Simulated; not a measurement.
# Timings for C4H7BGe: r²SCAN, CCSD(T) and more

C4H7BGe (SMILES [GeH3][C]1=CBC=C1) has 13 atoms, and is taken here as neutral and with spin multiplicity 1. A run at the CCSD(T)/def2-SVP level (137 basis functions) needed 45 s, on 2 threads of an Arm Neoverse V2. Every run below took under a minute.

Neighbour distances include: Ge–C 1.94 Å, C–C 1.35 to 1.53 Å, B–C 1.58 to 1.59 Å, Ge–H 1.53 to 1.54 Å. Single points, computed with an electronic-structure code. Each one ran with 2 threads of an Arm Neoverse V2.
- MP2 (def2-TZVPP, 301 functions; 14 frozen orbitals): 16 s; energy −2256.57435 hartree, correlation energy −0.97998 hartree
- CCSD(T) (def2-SVP, 137 functions; 14 frozen orbitals): 45 s; energy −2256.04869 hartree, correlation energy −0.91227 hartree

No ratio is drawn from the two times, since the runs differ in settings.

Another geometry was used too. Neighbour distances include: Ge–C 1.94 Å, C–C 1.33 to 1.49 Å, B–C 1.57 Å, Ge–H 1.49 to 1.50 Å. Single point, run with an electronic-structure code. Settings: def2-SVP (137 functions); no search from other starts. r²SCAN-D4 took 3.3 s on 2 threads of an Arm Neoverse V2. Result: energy −2257.89341 hartree, HOMO–LUMO gap 1.96 eV.

The CCSD(T)/def2-SVP run was launched with `dft run input.yaml --threads 2 --pin off --max-ram 5220MiB --events-out events.jsonl --progress --plain --runs-dir runs`.

Each time is the wall time of a single run on a host shared with other jobs, which makes it rough. The program was a development build of December 2026, and later builds may differ in speed. Unless noted, its times include a search for a lower state from other starts. The results hold for the settings shown, and need not be converged.
